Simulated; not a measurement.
# How long does CCSD(T) take for CH8GeN2?

CH8GeN2 (SMILES N[CH2][GeH2][NH2]) has 12 atoms, and is taken here as neutral and with spin multiplicity 1. A run at the CCSD(T)/def2-TZVPP level (253 basis functions) finished in 3.8 min, on 4 threads of an Arm Neoverse V1. Every run below took under five minutes.

Neighbour distances include: Ge–N 1.84 Å, Ge–C 1.97 Å, C–N 1.46 Å, Ge–H 1.54 Å. Single points, run with an electronic-structure code. Each run used 4 threads of an Arm Neoverse V1.

| Method | Basis | Energy (hartree) | Correlation energy (hartree) | HOMO–LUMO gap (eV) | Dipole (D) | Wall time | Notes |
| --- | --- | --- | --- | --- | --- | --- | --- |
| PBE-D4 | def2-TZVPP (253 functions) | −2228.98334 | – | 5.01 | 2.38 | 2.6 s | also forces |
| r²SCAN-D4 | def2-TZVPP (253 functions) | −2229.39232 | – | 5.82 | 2.42 | 4.8 s | also forces |
| PBE0-D4 | def2-TZVPP (253 functions) | −2229.05422 | – | 7.25 | – | 3.2 s |  |
| ωB97M-V | def2-TZVPP (253 functions) | −2229.29542 | – | 11.09 | 2.43 | 12 s | also forces |
| ωB97X-V | def2-TZVPP (253 functions) | −2229.25372 | – | 11.58 | – | 8.5 s |  |
| B2PLYP | def2-TZVPP (253 functions) | −2228.99177 | – | – | – | 5.5 s | 12 frozen orbitals |
| MP2 | def2-QZVPP (500 functions) | −2228.08178 | −1.17998 | – | – | 28 s | 12 frozen orbitals |
| CCSD(T) | def2-TZVPP (253 functions) | −2227.79355 | −0.94147 | – | – | 3.8 min | 12 frozen orbitals |

At the same numerical settings on the same kind of machine, r²SCAN-D4/def2-TZVPP took about 1.8 times as long as PBE-D4/def2-TZVPP, and ωB97M-V/def2-TZVPP about 4.6 times. No ratio to PBE-D4/def2-TZVPP is drawn for the other higher levels, since the runs differ in settings.

The CCSD(T)/def2-TZVPP run was launched with `dft run in.yaml --threads 4 --pin off --events-out ev --progress --plain --max-ram 10444MiB`.

Times are wall-clock times, each measured once on a shared host, where other jobs can slow it. The times of the program are those of a development build of December 2026. Unless noted, its times include a search for a lower state from other starts. The results hold for the settings shown, and need not be converged.
